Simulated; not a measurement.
# ZnSiNH4Br: results and run times by method

ZnSiNH4Br (SMILES N[SiH2][Zn][Br]) has 8 atoms, and is taken here as neutral and with spin multiplicity 3, which need not be its ground state. A run at the PBE0/def2-TZVPD level (224 basis functions) took 84 s, on 2 threads of an AMD EPYC (Zen 3).

Neighbour distances include: Zn–Br 2.26 Å, Zn–Si 2.37 Å, Si–N 1.74 Å, Si–H 1.50 to 1.51 Å. Single point, computed with an electronic-structure code. Settings: def2-TZVPD (224 functions); unrestricted. PBE0 took 84 s on 2 threads of an AMD EPYC (Zen 3). Result: energy −4699.43343 hartree.

Another geometry was used too. Neighbour distances include: Zn–Br 2.37 Å, Zn–Si 2.37 Å, Si–N 1.72 Å, Si–H 1.47 to 1.48 Å. Single point, computed with an electronic-structure code. Settings: def2-SVP (115 functions); unrestricted; no search from other starts. r²SCAN-D4 took 13 s on 2 threads of an AMD EPYC (Zen 3). Result: energy −4699.36275 hartree.

The PBE0/def2-TZVPD run was launched with `dft run input.yaml --threads 2 --pin off --max-ram 4350MiB --events-out events.jsonl --progress --plain --runs-dir runs`.

Each time is the wall time of a single run on a shared host, where other jobs can slow it. The program was a development build of December 2026, and later builds may differ in speed. Unless noted, its times include a search for a lower state from other starts. Results belong to these settings; their convergence is not shown here.
